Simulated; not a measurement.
C2H3GaZn: results and run times by method

C2H3GaZn has 7 atoms, and is taken here as neutral and with spin multiplicity 1. A run at the r²SCAN-D4/def2-SVP level (106 basis functions) needed 3.6 s, on 2 threads of an Intel Xeon at 2.5 GHz (Skylake/Cascade Lake). Every run below took under a minute.

Neighbour distances include: Ga–C 1.94 Å, Zn–C 2.34 Å, C–C 1.23 Å, Ga–H 1.56 Å. Single points, run with an electronic-structure code. Each one ran with 2 threads of an Intel Xeon at 2.5 GHz (Skylake/Cascade Lake).

Method     Basis                     Energy (hartree)  Wall time  Notes
r²SCAN-D4  def2-SVP (106 functions)  −3781.51994       3.6 s      no search from other starts
HF         STO-3G (49 functions)     −3734.49808       21 s

No cost ratio is given, since the runs differ in settings.

The r²SCAN-D4/def2-SVP run was launched with:
    dft run input.yaml --threads 2 --pin off --max-ram 4350MiB --events-out events.jsonl --progress --plain --runs-dir runs

Each time is the wall time of a single run on a shared host, where other jobs can slow it. The program was a development build of December 2026, and later builds may differ in speed. Unless noted, its times include a search for a lower state from other starts. Results belong to these settings; their convergence is not shown here.
